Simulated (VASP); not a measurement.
Mg2CuSi3 at 2 levels of theory: results, times and hardware

The system is a periodic cell of composition Mg2CuSi3. A run at the r²SCAN level (6 atoms, 5×5×5 k mesh) needed 9.8 min in VASP, with 1 MPI rank on an AMD EPYC (Zen 5). Every run below took under ten minutes.

Cell: 6 atoms, space group P1, edges of 4.940 Å, angles of 65.4°, 15.87 Å³ per atom. Single points with forces and stress, computed with VASP 6.6.1. Settings: no spin polarisation.

Method  Basis                     k mesh  Gap (eV)  Pressure (GPa)  Largest force (eV/Å)  Wall time  Hardware
PBE     PAW (Cu, Mg, Si), 520 eV  6×6×6   none      0.4             0.487                 4.0 min    1 MPI rank, Intel Xeon Platinum 8259CL (Cascade Lake)
r²SCAN  PAW (Cu, Mg, Si), 660 eV  5×5×5   none      −1.5            0.534                 9.8 min    1 MPI rank, AMD EPYC (Zen 5)

No cost ratio is given, since the runs differ in hardware and settings. The time of r²SCAN includes a first step with PBE, which took 2.8 min.

Each step of the r²SCAN run was launched with:
    mpirun -np 1 vasp_std > vasp.out

Each time is the wall time of a single run on a host shared with other jobs, which makes it rough. Results belong to these settings; their convergence is not shown here.
